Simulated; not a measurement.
# What LDA and CCSD(T) cost for InBH3OF

InBH3OF (SMILES O[B](F)[InH2]) has 7 atoms, and is taken here as neutral and with spin multiplicity 1. A run at the CCSD(T)/def2-TZVPP level (185 basis functions) needed 1.7 min, on 2 threads of an Arm Neoverse V1. Every run below took under five minutes.

Neighbour distances include: In–B 2.29 Å, B–F 1.33 Å, B–O 1.35 Å, In–H 1.73 Å. Single points, run with an electronic-structure code. Settings: core potential. Each run used 2 threads of an Arm Neoverse V1.

| Method | Basis | Energy (hartree) | Correlation energy (hartree) | HOMO–LUMO gap (eV) | Dipole (D) | Wall time | Notes |
| --- | --- | --- | --- | --- | --- | --- | --- |
| LDA | def2-TZVPP (185 functions) | −390.23405 | – | 3.37 | – | 1.3 s |  |
| BLYP-D4 | def2-TZVPP (185 functions) | −391.94980 | – | 3.41 | – | 2.8 s |  |
| B97M-V | def2-TZVPP (185 functions) | −391.97438 | – | 3.79 | – | 10 s |  |
| r²SCAN-D4 | def2-TZVPP (185 functions) | −391.99444 | – | 4.01 | 1.98 | 5.5 s | also forces |
| HSE06-D4 | def2-TZVPP (185 functions) | −391.79771 | – | 4.63 | – | 3.2 s |  |
| PBE0-D4 | def2-TZVPP (185 functions) | −391.80859 | – | 5.38 | – | 2.8 s |  |
| r²SCANh-D4 | def2-TZVPP (185 functions) | −391.97003 | – | 4.69 | – | 4.8 s |  |
| PBE-QIDH | def2-TZVPP (185 functions) | −391.57447 | – | – | – | 5.5 s | 7 frozen orbitals |
| MP2 | def2-QZVPP (343 functions) | −391.23366 | −1.11361 | – | – | 15 s | 7 frozen orbitals |
| RPA@PBE | def2-TZVPP (185 functions) | −391.38130 | −1.32953 | – | – | 6.5 s | 7 frozen orbitals |
| CCSD(T) | def2-TZVPP (185 functions) | −391.02577 | −0.91631 | – | – | 1.7 min | 7 frozen orbitals |

With matching settings and hardware, PBE-QIDH/def2-TZVPP took about 4.2 times as long as LDA/def2-TZVPP, RPA@PBE/def2-TZVPP about 5.0 times and CCSD(T)/def2-TZVPP about 77 times. No ratio to LDA/def2-TZVPP is drawn for r²SCAN-D4/def2-TZVPP or MP2/def2-QZVPP, since the runs differ in settings.

The CCSD(T)/def2-TZVPP run was launched with `dft run in.yaml --threads 2 --pin off --events-out ev --progress --plain --max-ram 4352MiB`.

Each time is the wall time of a single run on a shared host, where other jobs can slow it. The times of the program are those of a development build of December 2026. Unless noted, its times include a search for a lower state from other starts. Results belong to these settings; their convergence is not shown here.
